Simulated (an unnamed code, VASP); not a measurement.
# Timings for CaNi2: PBE, r²SCANh and more

The system is a crystal of composition CaNi2. A run at the r²SCANh level (6 atoms, 4×4×4 k mesh) needed 5.9 min in the unnamed code, on 2 threads of an Arm Neoverse V2.

Cell: 6 atoms, space group Fd-3m, edges of 5.038 Å, angles of 60°, 15.07 Å³ per atom. Single points with forces and stress, computed with the unnamed code.
- PBE (plane waves to 420 eV with PAW; 7×7×7 mesh; no spin polarisation; also fields on a grid): 3.6 s on 2 threads of an Arm Neoverse V2; no gap, pressure 3.0 GPa
- r²SCAN (plane waves to 500 eV with PAW; 7×7×7 mesh; spin-polarised; also bands on a path and fields on a grid): 2.7 min on 2 threads of an Intel Xeon at 2.5 GHz (Skylake/Cascade Lake); no gap, pressure −0.2 GPa, net moment 0.74 μB
- r²SCANh (plane waves to 500 eV with PAW; 4×4×4 mesh; spin-polarised): 5.9 min on 2 threads of an Arm Neoverse V2; no gap, pressure 0.3 GPa, net moment 1.47 μB

No ratio to PBE is drawn for r²SCAN or r²SCANh, since the runs differ in hardware or settings.

The starting cell is the same as above. Relaxations of cell and atoms, run with VASP 6.6.1. Further output: populations. Settings: plane waves to 600 eV with PAW (Ca_sv, Ni); a 7×7×7 k mesh; spin-polarised. Hardware for each run: 1 MPI rank on an Intel Xeon 6975P-C (Granite Rapids).
- PBE+rVV10: relaxed volume 15.33 Å³/atom, no gap, net moment 0.00 μB
- r²SCAN: relaxed volume 15.09 Å³/atom, no gap, net moment 0.78 μB

The cell relaxes to 15.09 Å³ per atom with r²SCAN, against 15.33 with PBE+rVV10.

The r²SCANh run was launched with `dft run input.yaml --threads 2 --pin off --max-ram 5632MiB --backend cpu --events-out ev --progress --plain --runs-dir out`.

Times are wall-clock times, each measured once on a host shared with other jobs, which makes it rough. The times of the unnamed code are those of a development build of December 2026. With spin, its times can include a search for a lower state. Some runs may not have reached the lowest state. Results belong to these settings; their convergence is not shown here.
